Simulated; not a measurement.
# Timings for C3H7BF2O: r²SCAN, CCSD(T) and more

C3H7BF2O (SMILES CC(F)COBF) has 14 atoms, and is taken here as neutral and with spin multiplicity 1. A run at the CCSD(T)/def2-SVP level (133 basis functions) finished in 41 s, on 4 threads of an Arm Neoverse N1. Every run below took under a minute.

Neighbour distances include: C–F 1.39 Å, C–O 1.41 Å, B–F 1.33 Å, B–O 1.35 Å. Single points, run with an electronic-structure code. Hardware for each run: 4 threads of an Arm Neoverse N1.
- MP2 (def2-TZVPP, 315 functions; 7 frozen orbitals): 11 s; energy −417.73088 hartree, correlation energy −1.34033 hartree
- CCSD(T) (def2-SVP, 133 functions; 7 frozen orbitals): 41 s; energy −417.02480 hartree, correlation energy −1.13293 hartree

No ratio is drawn from the two times, since the runs differ in settings.

Another geometry was used too. Neighbour distances include: C–F 1.38 Å, C–O 1.40 Å, B–F 1.33 Å, B–O 1.33 Å. Single point, run with an electronic-structure code. Settings: def2-SVP (133 functions); no search from other starts. r²SCAN-D4 took 2.3 s on 4 threads of an Arm Neoverse N1. Result: energy −417.86039 hartree.

The CCSD(T)/def2-SVP run was launched with `dft run input.yaml --threads 4 --pin off --max-ram 7830MiB --events-out events.jsonl --progress --plain --runs-dir runs`.

Times are wall-clock times, each measured once on a host shared with other jobs, which makes it rough. The program was a development build of December 2026, and later builds may differ in speed. Unless noted, its times include a search for a lower state from other starts. The results hold for the settings shown, and need not be converged.
